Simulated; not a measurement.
# Li3NbS4 at 2 levels of theory: results, times and hardware

The system is a crystal of composition Li3NbS4. A relaxation of cell and atoms at the r²SCAN level (8 atoms, 4×4×4 k mesh) finished in 50 s, on 1 thread of an Arm Neoverse V2. Every run below took under a minute.

Starting cell: 8 atoms, space group P-43m, edges of 6.050 Å, angles of 90°, 27.68 Å³ per atom. Relaxations of cell and atoms, computed with an electronic-structure code. Settings: a 4×4×4 k mesh; no spin polarisation.

| Method | Basis | Relaxed volume (Å³/atom) | Gap (eV) | Wall time | Hardware |
| --- | --- | --- | --- | --- | --- |
| PBE | PAW, 420 eV | 28.35 | 2.80 | 20 s | 1 thread, Intel Xeon Platinum 8488C (Sapphire Rapids) |
| r²SCAN | PAW, 500 eV | 27.85 | 3.12 | 50 s | 1 thread, Arm Neoverse V2 |

No cost ratio is given, since the runs differ in hardware and settings.

The r²SCAN run was launched with `dft run input.yaml --threads 1 --pin off --max-ram 2560MiB --backend cpu --events-out ev --progress --plain --runs-dir out`.

Times are wall-clock times, each measured once on a shared host, where other jobs can slow it. The times of the program are those of a development build of December 2026. Gaps are read on the k mesh, which can miss the band edges. The results hold for the settings shown, and need not be converged.
